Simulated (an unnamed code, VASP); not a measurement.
GeF2 at 2 levels of theory: results, times and hardware

The system is a crystal of composition GeF2. A relaxation of cell and atoms at the r²SCAN+rVV10 level (3 atoms, 8×8×8 k mesh) finished in 84 s in the unnamed code, on 2 threads of an Arm Neoverse V2.

Starting cell: 3 atoms, space group R3m, edges of 5.437 Å, angles of 35.5°, 16.16 Å³ per atom. Relaxation of cell and atoms, run with the unnamed code. Settings: plane waves to 500 eV with PAW; an 8×8×8 k mesh; no spin polarisation. r²SCAN+rVV10 took 84 s on 2 threads of an Arm Neoverse V2. Result: relaxed volume 14.40 Å³/atom, gap 3.05 eV.

The cell is the same as at the start above. Single point with forces and stress, computed with VASP 6.6.1. Settings: plane waves to 600 eV with PAW (F, Ge_d); an 8×8×8 k mesh; no spin polarisation; PBEsol with 1 MPI rank on an Intel Xeon. Result: gap 2.71 eV, pressure −0.1 GPa, largest force 0.012 eV/Å.

The r²SCAN+rVV10 run was launched with:
    dft run input.yaml --threads 2 --pin off --max-ram 2211MiB --backend cpu --events-out ev --progress --plain --runs-dir out

Each time is the wall time of a single run on a host shared with other jobs, which makes it rough. The unnamed code was a development build of December 2026, and later builds may differ in speed. Gaps are read on the k mesh, which can miss the band edges. Results belong to these settings; their convergence is not shown here.
